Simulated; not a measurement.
AlPH2: results and run times by method

AlPH2 has 4 atoms, and is taken here as neutral and with spin multiplicity 1. A run at the CCSDT(Q)/cc-pVTZ level (96 basis functions) needed 19 s, on one NVIDIA H100 GPU and 2 threads of an AMD EPYC 7R13 (Zen 3). Every run below took under a minute.

Neighbour distances: Al–P 2.33 Å, Al–H 1.59 Å. Single points, run with an electronic-structure code.

Method    Basis                       Energy (hartree)  Correlation energy (hartree)  Wall time  Hardware                                            Notes
PBE       cc-pVTZ (96 functions)      −584.61774        –                             19 s       1 thread, AMD EPYC 7R13 (Zen 3)                     unrestricted
r²SCAN    cc-pVTZ (96 functions)      −584.86777        –                             37 s       1 thread, AMD EPYC 7R13 (Zen 3)                     unrestricted
HF        cc-pVTZ (96 functions)      −583.79908        –                             7.0 s      1 thread, AMD EPYC 7R13 (Zen 3)                     unrestricted
B3LYP     cc-pVTZ (96 functions)      −584.96672        –                             17 s       1 thread, AMD EPYC 7R13 (Zen 3)                     unrestricted
PBE0      cc-pVTZ (96 functions)      −584.67486        –                             13 s       1 thread, AMD EPYC 7R13 (Zen 3)                     unrestricted
ωB97M-V   cc-pVTZ (96 functions)      −584.87256        –                             34 s       1 thread, AMD EPYC 7R13 (Zen 3)                     unrestricted
B2PLYP    cc-pVTZ (96 functions)      −584.67874        –                             12 s       1 thread, AMD EPYC 7R13 (Zen 3)                     10 frozen orbitals; unrestricted
RPA@PBE   cc-pVTZ (96 functions)      −584.16168        −0.39011                      20 s       1 thread, AMD EPYC 7R13 (Zen 3)                     10 frozen orbitals; unrestricted
CCSD(T)   cc-pVTZ (96 functions)      −584.00575        −0.24873                      4.7 s      1 thread, AMD EPYC 7R13 (Zen 3)                     10 frozen orbitals
CCSD(T)   def2-QZVPP (200 functions)  −584.02765        −0.26266                      22 s       1 thread, Arm Neoverse V2                           10 frozen orbitals
CCSDT(Q)  cc-pVTZ (96 functions)      −584.00953        −0.25251                      19 s       1 × NVIDIA H100 + 2 threads, AMD EPYC 7R13 (Zen 3)  10 frozen orbitals
CCSDTQ    6-31G (30 functions)        −583.76493        −0.10362                      13 s       1 thread, AMD EPYC 7R13 (Zen 3)                     10 frozen orbitals
full CI   6-31G (30 functions)        −583.76494        –                             8.0 s      1 × NVIDIA H100 + 2 threads, AMD EPYC 7R13 (Zen 3)  10 frozen orbitals

No ratio to PBE/cc-pVTZ is drawn for the higher levels, because of different hardware or settings or searches for a lower state. ⟨S²⟩ of the unrestricted determinant reaches 1.02, against 0.00 for a pure spin state. CCSDT(Q)/cc-pVTZ lies 3.78 millihartree below CCSD(T)/cc-pVTZ.

The CCSDT(Q)/cc-pVTZ run was launched with:
    dft run in.yaml --threads 2 --pin off --events-out ev --progress --plain --max-ram 24576MiB --backend cuda --devices 0, --max-vram 18GiB

Each time is the wall time of a single run on a shared host, where other jobs can slow it. Other jobs may have used the GPU too. The times of the program are those of a development build of December 2026. Unless noted, its times include a search for a lower state from other starts. The results hold for the settings shown, and need not be converged.
